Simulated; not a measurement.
Ru3Rh at 2 levels of theory: results, times and hardware

The system is a crystal of composition Ru3Rh. A relaxation of cell and atoms at the r²SCAN level (4 atoms, 16×10×10 k mesh) took 16 min, on 1 thread of an Intel Xeon at 2.5 GHz (Skylake/Cascade Lake).

Starting cell: 4 atoms, space group Pmm2, edges of 2.703, 4.287 and 4.681 Å, angles of 90°, 13.56 Å³ per atom. Relaxation of cell and atoms, computed with an electronic-structure code. Further output: fields on a grid. Settings: plane waves to 500 eV with PAW; a 16×10×10 k mesh; no spin polarisation. r²SCAN took 16 min on 1 thread of an Intel Xeon at 2.5 GHz (Skylake/Cascade Lake). Result: relaxed volume 13.54 Å³/atom, no gap.

Starting cell: 4 atoms, space group Pmm2, edges of 2.689, 4.271 and 4.658 Å, angles of 90°, 13.38 Å³ per atom. Relaxation of cell and atoms, run with an electronic-structure code. Settings: plane waves to 420 eV with PAW; a 16×10×10 k mesh; no spin polarisation. PBEsol took 3.5 min on 1 thread of an Arm Neoverse V2. Result: relaxed volume 13.36 Å³/atom, no gap.

The r²SCAN run was launched with:
    dft run input.yaml --threads 1 --pin off --max-ram 2560MiB --backend cpu --events-out ev --progress --plain --runs-dir out

Each time is the wall time of a single run on a host shared with other jobs, which makes it rough. The times of the program are those of a development build of December 2026. Results belong to these settings; their convergence is not shown here.
